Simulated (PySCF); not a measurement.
# The cost of calculations on C5H3BCl2O2

C5H3BCl2O2 (SMILES O=c1occcc1B(Cl)Cl) has 13 atoms, and is taken here as neutral and with spin multiplicity 1. A TDDFT calculation at the PBE0/def2-SVPD level (244 basis functions) took 71 s in PySCF, on 1 thread of an Intel Xeon Platinum 8259CL (Cascade Lake).

Neighbour distances include: B–Cl 1.70 to 1.73 Å, C–O 1.20 to 1.39 Å, C–C 1.35 to 1.46 Å, B–C 1.56 Å. TDDFT calculations with polarisability, computed with PySCF 2.14.0 (with in-house routines). Settings: density fitting. Each one ran with 1 thread of an Intel Xeon Platinum 8259CL (Cascade Lake).

| Method | Basis | Lowest singlet excitation (eV) | HOMO–LUMO gap (eV) | Wall time | Notes |
| --- | --- | --- | --- | --- | --- |
| BP86 | STO-3G (61 functions) | 2.23 | 2.20 | 13 s | 1 singlet and 5 triplets |
| PBE0 | def2-SVPD (244 functions) | 3.96 | 4.66 | 71 s | 6 singlets and 2 triplets; also fields on a grid |

No cost ratio is given, since the runs differ in settings.

Each time is the wall time of a single run on a host shared with other jobs, which makes it rough. Results belong to these settings; their convergence is not shown here.
